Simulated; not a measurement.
# How long does CCSD(T) take for Al2SiH2OCl?

Al2SiH2OCl has 7 atoms, and is taken here as neutral and with spin multiplicity 2. A run at the CCSD(T)/def2-SVP level (96 basis functions) finished in 13 s, on 2 threads of an Intel Xeon Platinum 8259CL (Cascade Lake). Every run below took under a minute.

Neighbour distances include: Al–Cl 2.09 Å, Al–Si 2.38 to 2.39 Å, Al–Al 2.80 Å, Al–O 1.73 to 1.74 Å. Single points, computed with an electronic-structure code. Settings: unrestricted. Hardware for each run: 2 threads of an Intel Xeon Platinum 8259CL (Cascade Lake).
- PBE0 (def2-TZVPD, 233 functions; also forces): 21 s; energy −1310.60090 hartree, dipole 2.23 D
- MP2 (def2-TZVPP, 227 functions; 21 frozen orbitals): 12 s; energy −1309.16879 hartree, correlation energy −0.66101 hartree
- CCSD(T) (def2-SVP, 96 functions; 21 frozen orbitals): 13 s; energy −1308.54429 hartree, correlation energy −0.56247 hartree

No ratio to PBE0/def2-TZVPD is drawn for MP2/def2-TZVPP or CCSD(T)/def2-SVP, since the runs differ in settings.

Another geometry was used too. Neighbour distances include: Al–Cl 2.04 Å, Al–Si 2.43 to 2.45 Å, Al–Al 2.95 Å, Al–O 1.69 to 1.72 Å. Single point, computed with an electronic-structure code. Settings: def2-SVP (96 functions); unrestricted; no search from other starts. r²SCAN-D4 took 3.9 s on 2 threads of an Intel Xeon Platinum 8259CL (Cascade Lake). Result: energy −1310.49978 hartree.

The CCSD(T)/def2-SVP run was launched with `dft run input.yaml --threads 2 --pin off --max-ram 4350MiB --events-out events.jsonl --progress --plain --runs-dir runs`.

Times are wall-clock times, each measured once on a host shared with other jobs, which makes it rough. The times of the program are those of a development build of December 2026. Unless noted, its times include a search for a lower state from other starts. The results hold for the settings shown, and need not be converged.
